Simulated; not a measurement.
# Timings for RuF3: PBE and r²SCAN

The system is a periodic cell of composition RuF3. A relaxation of cell and atoms at the r²SCAN level (8 atoms, 10×10×8 k mesh) took 25 min, on 4 threads of an Arm Neoverse V1.

Starting cell: 8 atoms, edges of 5.068, 5.077 and 5.480 Å, angles of 90°, 117.6° and 119.9°, 12.92 Å³ per atom. Relaxations of cell and atoms, run with an electronic-structure code. Further output: populations. Settings: a 10×10×8 k mesh; spin-polarised.
- PBE-D3(BJ) (plane waves to 420 eV with PAW): 3.4 min on 4 threads of an Intel Xeon 6975P-C (Granite Rapids); relaxed volume 12.51 Å³/atom, no gap, net moment 2.00 μB
- r²SCAN (plane waves to 500 eV with PAW): 25 min on 4 threads of an Arm Neoverse V1; relaxed volume 12.25 Å³/atom, gap 0.69 eV, net moment 0.00 μB

No ratio is drawn from the two times, since the runs differ in hardware and settings.

The r²SCAN run was launched with `dft run input.yaml --threads 4 --pin off --max-ram 8192MiB --backend cpu --events-out ev --progress --plain --runs-dir out`.

Times are wall-clock times, each measured once on a host shared with other jobs, which makes it rough. The times of the program are those of a development build of December 2026. With spin, its times can include a search for a lower state. Gaps are read on the k mesh, which can miss the band edges. Some runs may not have reached the lowest state. The results hold for the settings shown, and need not be converged.
